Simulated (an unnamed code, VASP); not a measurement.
Timings for GaAl15N16: HSE06 and more

The system is a periodic cell of composition GaAl15N16. A run at the HSE06 level (128 atoms, 1×1×1 k mesh) took 25 s in the unnamed code, on one NVIDIA GB200 GPU and 8 threads of an Arm Neoverse V2.

Cell: 128 atoms, space group P1, edges of 12.403 Å, angles of 60°, 10.54 Å³ per atom. Single points with forces, populations and analysis of states, computed with the unnamed code. Settings: a 1×1×1 k mesh; no spin polarisation. Hardware for each run: one NVIDIA GB200 GPU and 8 threads of an Arm Neoverse V2.

Method  Basis        Gap (eV)  Largest force (eV/Å)  Wall time
r²SCAN  PAW, 500 eV  3.88      0.096                 4.8 s
HSE06   PAW, 420 eV  4.52      0.077                 25 s

No cost ratio is given, since the runs differ in settings.

The cell is the same as above. Single point with forces, stress and fields on a grid, run with VASP 6.6.1. Settings: plane waves to 520 eV with PAW (Al, Ga_d, N); a 1×1×1 shifted k mesh; no spin polarisation. PBEsol result: gap 4.02 eV, pressure 0.0 GPa, largest force 0.048 eV/Å.

A busy host probably lengthened the run of PBEsol.

The HSE06 run was launched with:
    dft run in.yaml --threads 8 --pin off --max-ram 118750MiB --runs-dir r --events-out ev --progress --plain --backend cuda --devices 0, --max-vram 170GiB

Times are wall-clock times, each measured once on a host shared with other jobs, which makes it rough. Other jobs may have used the GPU too. The unnamed code was a development build of December 2026, and later builds may differ in speed. Gaps are read on the k mesh, which can miss the band edges. Results belong to these settings; their convergence is not shown here.
